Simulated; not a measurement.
How long does PBE0 take for ZnAlNF?

ZnAlNF (SMILES [F][Zn][N-][Al]) has 4 atoms, and is taken here with a charge of −1 and with spin multiplicity 3, which need not be its ground state. A run at the PBE0/def2-TZVPD level (171 basis functions) finished in 2.4 min, on 1 thread of an Intel Xeon Platinum 8259CL (Cascade Lake). Every run below took under five minutes.

Neighbour distances: Zn–F 1.80 Å, Zn–N 1.75 Å, Al–N 1.72 Å. Single point, computed with an electronic-structure code. Settings: def2-TZVPD (171 functions); unrestricted. PBE0 took 2.4 min on 1 thread of an Intel Xeon Platinum 8259CL (Cascade Lake). Result: energy −2175.95697 hartree.

Another geometry was used too. Neighbour distances: Zn–F 1.88 Å, Zn–N 1.81 Å, Al–N 1.69 Å. Single point, run with an electronic-structure code. Settings: def2-SVPD (101 functions); unrestricted; no search from other starts. r²SCAN-D4 took 13 s on 1 thread of an Intel Xeon Platinum 8259CL (Cascade Lake). Result: energy −2175.86064 hartree.

The PBE0/def2-TZVPD run was launched with:
    dft run input.yaml --threads 1 --pin off --max-ram 2610MiB --events-out events.jsonl --progress --plain --runs-dir runs

Times are wall-clock times, each measured once on a shared host, where other jobs can slow it. The program was a development build of December 2026, and later builds may differ in speed. Unless noted, its times include a search for a lower state from other starts. Results belong to these settings; their convergence is not shown here.
